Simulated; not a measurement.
# The cost of calculations on Zr3V3O

The system is a periodic cell of composition Zr3V3O. A run at the r²SCAN level (28 atoms, 5×5×5 k mesh) needed 14 min, on 2 threads of an Arm Neoverse V2.

Starting cell: 28 atoms, space group Fd-3m, edges of 8.606 Å, angles of 60°, 16.09 Å³ per atom. Relaxation of the atoms, computed with an electronic-structure code. Further output: populations and field gradients. Settings: plane waves to 420 eV with PAW; a 5×5×5 k mesh; spin-polarised. PBE took 8.2 min on 2 threads of an Arm Neoverse V2. Result: no gap.

Cell: 28 atoms, space group Fd-3m, edges of 8.606 Å, angles of 60°, 16.09 Å³ per atom. Single point with forces, stress, populations and field gradients, computed with an electronic-structure code. Settings: plane waves to 500 eV with PAW; a 5×5×5 k mesh; spin-polarised. r²SCAN took 14 min on 2 threads of an Arm Neoverse V2. Result: no gap, pressure −1.3 GPa, largest force 0.056 eV/Å, net moment 3.73 μB.

The r²SCAN run was launched with `dft run input.yaml --threads 2 --pin off --max-ram 5120MiB --backend cpu --events-out ev --progress --plain --runs-dir out`.

Times are wall-clock times, each measured once on a host shared with other jobs, which makes it rough. The times of the program are those of a development build of December 2026. With spin, its times can include a search for a lower state. Some runs may not have reached the lowest state. Results belong to these settings; their convergence is not shown here.
